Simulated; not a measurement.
# The cost of calculations on CH4OSi2

CH4OSi2 has 8 atoms, and is taken here as neutral and with spin multiplicity 3, which need not be its ground state. A run at the PBE0/def2-TZVPD level (199 basis functions) finished in 26 s, on 2 threads of an AMD EPYC (Zen 3).

Neighbour distances include: Si–Si 2.41 Å, Si–O 1.68 to 1.75 Å, Si–C 1.72 to 1.87 Å, Si–H 1.48 to 1.49 Å. Single point, run with an electronic-structure code. Settings: def2-TZVPD (199 functions); unrestricted. PBE0 took 26 s on 2 threads of an AMD EPYC (Zen 3). Result: energy −694.31564 hartree.

Another geometry was used too. Neighbour distances include: Si–Si 2.49 Å, Si–O 1.65 to 1.72 Å, Si–C 1.78 to 1.89 Å, Si–H 1.45 to 1.46 Å. Single point, computed with an electronic-structure code. Settings: def2-SVP (84 functions); unrestricted; no search from other starts. r²SCAN-D4 took 7.2 s on 2 threads of an AMD EPYC (Zen 3). Result: energy −694.23189 hartree.

The PBE0/def2-TZVPD run was launched with `dft run input.yaml --threads 2 --pin off --max-ram 4350MiB --events-out events.jsonl --progress --plain --runs-dir runs`.

Each time is the wall time of a single run on a host shared with other jobs, which makes it rough. The program was a development build of December 2026, and later builds may differ in speed. Unless noted, its times include a search for a lower state from other starts. Results belong to these settings; their convergence is not shown here.
